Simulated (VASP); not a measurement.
# NbAl2N3 at 2 levels of theory: results, times and hardware

The system is a crystal of composition NbAl2N3. A run at the r²SCAN level (6 atoms, 12×12×4 k mesh) took 3.0 min in VASP, with 4 MPI ranks on an AMD EPYC 7R43 (Zen 3). Every run below took under five minutes.

Cell: 6 atoms, space group P-3m1, edges of 2.902, 2.902 and 7.587 Å, angles of 90°, 90° and 120°, 9.22 Å³ per atom. Single points with forces and stress, computed with VASP 6.6.1. Settings: plane waves to 520 eV with PAW (Al, N, Nb_sv); a 12×12×4 k mesh; no spin polarisation.
- PBE (also bands on a path): 3.4 min with 1 MPI rank on an Intel Xeon Platinum 8488C (Sapphire Rapids); no gap, pressure 0.0 GPa, largest force 0.003 eV/Å
- r²SCAN: 3.0 min with 4 MPI ranks on an AMD EPYC 7R43 (Zen 3); no gap, pressure −5.0 GPa, largest force 0.199 eV/Å

No ratio is drawn from the two times, since the runs differ in hardware and settings.

The r²SCAN run was launched with `mpirun -np 4 vasp_std > vasp.out`.

Times are wall-clock times, each measured once on a host shared with other jobs, which makes it rough. The results hold for the settings shown, and need not be converged.
